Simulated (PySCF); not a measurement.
# What RPA@PBE and G₀W₀@PBE0 cost for C2H4N2

The system is C2H4N2 in a periodic box. A run at the G₀W₀@PBE0 level (8 atoms, 1×1×1 k mesh) took 18 s in PySCF, on 2 threads of an Intel Xeon at 2.7 GHz, building on an earlier run. Every run below took under a minute.

Cell: 8 atoms, edges of 12.000, 14.000 and 12.000 Å, angles of 90°. Single points, run with PySCF 2.14.0. Settings: Gaussian basis def2-svp (all-electron); a 1×1×1 k mesh; no spin polarisation; integrals read from an earlier run. Each one ran with 2 threads of an Intel Xeon at 2.7 GHz.

| Method | Gap (eV) | Correlation energy (eV/atom) | Wall time | Notes |
| --- | --- | --- | --- | --- |
| RPA@PBE | – | −3.152 | 26 s | 4 frozen bands; time includes a second solve with a finite-size correction |
| G₀W₀@PBE0 | 10.80 | – | 18 s | 4 frozen bands |

No ratio is drawn from the two times, because of a start from an earlier run. The 10.80 eV of G₀W₀@PBE0 is a quasiparticle gap; its starting point has 6.21 eV.

The G₀W₀@PBE0 run was launched with `OMP_NUM_THREADS=2 python -u run.py > log`.

Times are wall-clock times, each measured once on a host shared with other jobs, which makes it rough. Gaps lie between the cell's highest filled and lowest empty level on the k mesh. Results belong to these settings; their convergence is not shown here.
